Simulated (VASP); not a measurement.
# Rb2ZrS6: results and run times by method

The system is a crystal of composition Rb2ZrS6. A run at the r²SCAN level (9 atoms, 6×6×6 k mesh) finished in 8.7 min in VASP, with 1 MPI rank on an Intel Xeon Platinum 8559C (Emerald Rapids).

Cell: 9 atoms, space group Fm-3m, edges of 7.083 Å, angles of 60°, 27.92 Å³ per atom. Single points with forces and stress, run with VASP 6.6.1. Settings: no spin polarisation.

| Method | Basis | k mesh | Gap (eV) | Pressure (GPa) | Largest force (eV/Å) | Wall time | Hardware | Notes |
| --- | --- | --- | --- | --- | --- | --- | --- | --- |
| LDA+U | PAW (Rb_sv, S, Zr_sv), 500 eV | 3×3×3 | none | 2.0 | 2.224 | 44 s | 1 MPI rank, AMD EPYC (Zen 5) | U = 3 eV on Zr |
| r²SCAN | PAW (Rb_sv, S, Zr_sv), 550 eV | 6×6×6 | none | 4.3 | 2.215 | 8.7 min | 1 MPI rank, Intel Xeon Platinum 8559C (Emerald Rapids) |  |

No cost ratio is given, since the runs differ in hardware and settings. The forces show that the atoms are well away from equilibrium. The time of r²SCAN includes a first step with PBE, which took 2.2 min.

Each step of the r²SCAN run was launched with `mpirun -np 1 vasp_std > vasp.out`.

Times are wall-clock times, each measured once on a shared host, where other jobs can slow it. Results belong to these settings; their convergence is not shown here.
